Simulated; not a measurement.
# AuCl: results and run times by method

AuCl has 2 atoms, and is taken here with a charge of +1 and with spin multiplicity 2. A run at the CCSD(T)/def2-QZVPP level (158 basis functions) needed 7.5 s, on one NVIDIA H100 GPU and 2 threads of an AMD EPYC 7R13 (Zen 3). Every run below took under a minute.

Neighbour distances: Au–Cl 2.23 Å. Single points, computed with an electronic-structure code. Settings: unrestricted; core potential.

| Method | Basis | Energy (hartree) | Correlation energy (hartree) | Wall time | Hardware | Notes |
| --- | --- | --- | --- | --- | --- | --- |
| PBE-D4 | def2-TZVPP (98 functions) | −595.43646 | – | 6.0 s | 2 threads, AMD EPYC 7R13 (Zen 3) |  |
| r²SCAN-D4 | def2-TZVPP (98 functions) | −595.60455 | – | 13 s | 2 threads, AMD EPYC 7R13 (Zen 3) |  |
| B3LYP-D4 | def2-TZVPP (98 functions) | −595.64355 | – | 2.7 s | 2 threads, AMD EPYC 7R13 (Zen 3) |  |
| PBE0-D4 | def2-TZVPP (98 functions) | −595.42322 | – | 2.8 s | 2 threads, AMD EPYC 7R13 (Zen 3) |  |
| ωB97M-V | def2-TZVPP (98 functions) | −595.46944 | – | 13 s | 2 threads, AMD EPYC 7R13 (Zen 3) |  |
| B2PLYP | def2-TZVPP (98 functions) | −595.30635 | – | 3.4 s | 2 threads, AMD EPYC 7R13 (Zen 3) | 5 frozen orbitals |
| CCSD(T) | def2-TZVPP (98 functions) | −594.73966 | −0.74840 | 15 s | 2 threads, AMD EPYC 7R13 (Zen 3) | 5 frozen orbitals |
| CCSD(T) | def2-QZVPP (158 functions) | −594.85077 | −0.84510 | 7.5 s | 1 × NVIDIA H100 + 2 threads, AMD EPYC 7R13 (Zen 3) | 5 frozen orbitals |

No ratio to PBE-D4/def2-TZVPP is drawn for the higher levels, because of different hardware or settings or searches for a lower state.

The CCSD(T)/def2-QZVPP run was launched with `dft run in.yaml --threads 2 --pin off --events-out ev --progress --plain --max-ram 32768MiB --backend cuda --devices 0, --max-vram 18GiB`.

Times are wall-clock times, each measured once on a shared host, where other jobs can slow it. Other jobs may have used the GPU too. The times of the program are those of a development build of December 2026. Unless noted, its times include a search for a lower state from other starts. The results hold for the settings shown, and need not be converged.
